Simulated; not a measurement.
# How long does CCSD(T) take for C4H4BrNS?

C4H4BrNS (SMILES Cc1nscc1Br) has 11 atoms, and is taken here as neutral and with spin multiplicity 1. A run at the CCSD(T)/def2-SVP level (140 basis functions) finished in 32 s, on 4 threads of an Arm Neoverse V1. Every run below took under a minute.

Neighbour distances include: C–Br 1.89 Å, N–S 1.68 Å, C–S 1.72 Å, C–N 1.32 Å. Single points, computed with an electronic-structure code. Hardware for each run: 4 threads of an Arm Neoverse V1.
- MP2 (def2-TZVPP, 301 functions; 19 frozen orbitals): 11 s; energy −3179.55837 hartree, correlation energy −1.29754 hartree
- CCSD(T) (def2-SVP, 140 functions; 19 frozen orbitals): 32 s; energy −3178.70053 hartree, correlation energy −1.13619 hartree

No cost ratio is given, since the runs differ in settings.

Another geometry was used too. Neighbour distances include: C–Br 1.89 Å, N–S 1.63 Å, C–S 1.71 Å, C–N 1.31 Å. Single point, computed with an electronic-structure code. Settings: def2-SVP (140 functions); no search from other starts. r²SCAN-D4 took 2.2 s on 4 threads of an Arm Neoverse V1. Result: energy −3181.17695 hartree.

The CCSD(T)/def2-SVP run was launched with `dft run input.yaml --threads 4 --pin off --max-ram 7830MiB --events-out events.jsonl --progress --plain --runs-dir runs`.

Times are wall-clock times, each measured once on a shared host, where other jobs can slow it. The program was a development build of December 2026, and later builds may differ in speed. Unless noted, its times include a search for a lower state from other starts. The results hold for the settings shown, and need not be converged.
